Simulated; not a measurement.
# C2H5LiSi: results and run times by method

C2H5LiSi has 9 atoms, and is taken here as neutral and with spin multiplicity 1. A run at the CCSD(T)/def2-TZVPP level (193 basis functions) finished in 46 s, on 2 threads of an Arm Neoverse V1.

Neighbour distances include: Si–C 1.76 to 2.10 Å, C–C 1.35 Å, Li–C 2.14 Å, C–H 1.08 to 1.15 Å. No bond of normal length joins C2H3LiSi and H2, which come within 2.04 Å. Single points, computed with an electronic-structure code. Settings: def2-TZVPP (193 functions). Each run used 2 threads of an Arm Neoverse V1.

| Method | Energy (hartree) | Correlation energy (hartree) | HOMO–LUMO gap (eV) | Wall time | Notes |
| --- | --- | --- | --- | --- | --- |
| PBE-D4 | −375.80753 | – | – | 2.8 s |  |
| r²SCAN-D4 | −375.99672 | – | – | 4.7 s |  |
| B3LYP-D4 | −376.13078 | – | – | 2.7 s |  |
| PBE0-D4 | −375.83837 | – | 1.51 | 2.8 s |  |
| ωB97M-V | −376.00885 | – | – | 9.5 s |  |
| CCSD(T) | −375.43935 | −0.57135 | – | 46 s | 7 frozen orbitals |

With matching settings and hardware, r²SCAN-D4 took about 1.7 times as long as PBE-D4, ωB97M-V about 3.4 times and CCSD(T) about 16 times.

The CCSD(T) run was launched with `dft run in.yaml --threads 2 --pin off --events-out ev --progress --plain --max-ram 4352MiB`.

Each time is the wall time of a single run on a host shared with other jobs, which makes it rough. The times of the program are those of a development build of December 2026. Unless noted, its times include a search for a lower state from other starts. The results hold for the settings shown, and need not be converged.
